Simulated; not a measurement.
# Timings for InSiNH4O: PBE0, CCSD(T) and more

InSiNH4O has 8 atoms, and is taken here as neutral and with spin multiplicity 1. A run at the CCSD(T)/def2-SVP level (92 basis functions) finished in 26 s, on 1 thread of an Intel Xeon at 2.5 GHz (Skylake/Cascade Lake). Every run below took under a minute.

Neighbour distances include: In–Si 3.08 Å, In–O 2.13 Å, Si–O 1.62 Å, Si–N 1.79 Å. Single points, run with an electronic-structure code. Settings: core potential. Each one ran with 1 thread of an Intel Xeon at 2.5 GHz (Skylake/Cascade Lake).
- PBE0 (def2-TZVPD, 212 functions; also forces): 33 s; energy −611.93398 hartree, HOMO–LUMO gap 5.34 eV, dipole 3.03 D
- MP2 (def2-TZVPP, 210 functions; 11 frozen orbitals): 26 s; energy −610.83494 hartree, correlation energy −0.85281 hartree
- CCSD(T) (def2-SVP, 92 functions; 11 frozen orbitals): 26 s; energy −610.28272 hartree, correlation energy −0.57956 hartree

No ratio to PBE0/def2-TZVPD is drawn for MP2/def2-TZVPP or CCSD(T)/def2-SVP, since the runs differ in settings.

The CCSD(T)/def2-SVP run was launched with `dft run input.yaml --threads 1 --pin off --max-ram 2610MiB --events-out events.jsonl --progress --plain --runs-dir runs`.

Each time is the wall time of a single run on a shared host, where other jobs can slow it. The times of the program are those of a development build of December 2026. Unless noted, its times include a search for a lower state from other starts. The results hold for the settings shown, and need not be converged.
